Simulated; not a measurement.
# CH8ClSi3 at 2 levels of theory: results, times and hardware

CH8ClSi3 has 13 atoms, and is taken here with a charge of +1 and with spin multiplicity 1. A run at the r²SCAN-D4/def2-SVP level (126 basis functions) needed 1.9 s, on 2 threads of an Intel Xeon 6975P-C (Granite Rapids). Every run below took under ten seconds.

Neighbour distances include: Si–Si 2.28 Å, Si–C 1.77 Å, Cl–H 1.28 Å, Si–H 1.46 to 1.50 Å. No bond of normal length joins CH5Si2, HCl and SiH2, which come within 2.35 Å. Single points, computed with an electronic-structure code. Hardware for each run: 2 threads of an Intel Xeon 6975P-C (Granite Rapids).

| Method | Basis | Energy (hartree) | HOMO–LUMO gap (eV) | Wall time | Notes |
| --- | --- | --- | --- | --- | --- |
| r²SCAN-D4 | def2-SVP (126 functions) | −1370.56251 | 0.75 | 1.9 s | no search from other starts |
| HF | STO-3G (49 functions) | −1353.03226 | – | 0.20 s |  |

No cost ratio is given, since the runs differ in settings.

The r²SCAN-D4/def2-SVP run was launched with `dft run input.yaml --threads 2 --pin off --max-ram 4350MiB --events-out events.jsonl --progress --plain --runs-dir runs`.

Each time is the wall time of a single run on a shared host, where other jobs can slow it. The times of the program are those of a development build of December 2026. Unless noted, its times include a search for a lower state from other starts. The results hold for the settings shown, and need not be converged.
